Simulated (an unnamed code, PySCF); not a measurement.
# What CCSD(T) cost for C4H4FNSe

C4H4FNSe (SMILES FCc1c[se]cn1) has 11 atoms, and is taken here as neutral and with spin multiplicity 1. A run at the CCSD(T)/def2-SVP level (136 basis functions) finished in 27 s in the unnamed code, on 4 threads of an Arm Neoverse V1.

Neighbour distances include: C–Se 1.85 to 1.88 Å, C–F 1.37 Å, C–N 1.28 to 1.36 Å, C–C 1.36 to 1.50 Å. TDDFT calculations with polarisability, computed with PySCF 2.14.0 (with in-house routines). Settings: density fitting. Each run used 1 thread of an Arm Neoverse V1.

| Method | Basis | Lowest singlet excitation (eV) | HOMO–LUMO gap (eV) | Notes |
| --- | --- | --- | --- | --- |
| BP86 | 6-31G* (124 functions) | 4.86 | 4.21 | 3 singlets and 5 triplets |
| PBE0 | def2-SVPD (196 functions) | 5.19 | 6.02 | 6 singlets and 2 triplets |

Another geometry was used too. Neighbour distances include: C–Se 1.87 to 1.89 Å, C–F 1.38 Å, C–N 1.29 to 1.38 Å, C–C 1.37 to 1.50 Å. Single points, computed with the unnamed code. Each one ran with 4 threads of an Arm Neoverse V1.

| Method | Basis | Energy (hartree) | Correlation energy (hartree) | Wall time | Notes |
| --- | --- | --- | --- | --- | --- |
| MP2 | def2-TZVPP (290 functions) | −2708.97791 | −1.35896 | 8.1 s | 15 frozen orbitals |
| CCSD(T) | def2-SVP (136 functions) | −2708.13561 | −1.17593 | 27 s | 15 frozen orbitals |

No cost ratio is given, since the runs differ in settings.

Neighbour distances include: C–Se 1.85 to 1.88 Å, C–F 1.37 Å, C–N 1.28 to 1.36 Å, C–C 1.36 to 1.50 Å. Single point, run with the unnamed code. Settings: def2-SVP (136 functions); no search from other starts. r²SCAN-D4 took 1.7 s on 4 threads of an Arm Neoverse V1. Result: energy −2710.26603 hartree.

The CCSD(T)/def2-SVP run was launched with `dft run input.yaml --threads 4 --pin off --max-ram 7830MiB --events-out events.jsonl --progress --plain --runs-dir runs`.

Times are wall-clock times, each measured once on a shared host, where other jobs can slow it. The unnamed code was a development build of December 2026, and later builds may differ in speed. Unless noted, its times include a search for a lower state from other starts. Results belong to these settings; their convergence is not shown here.
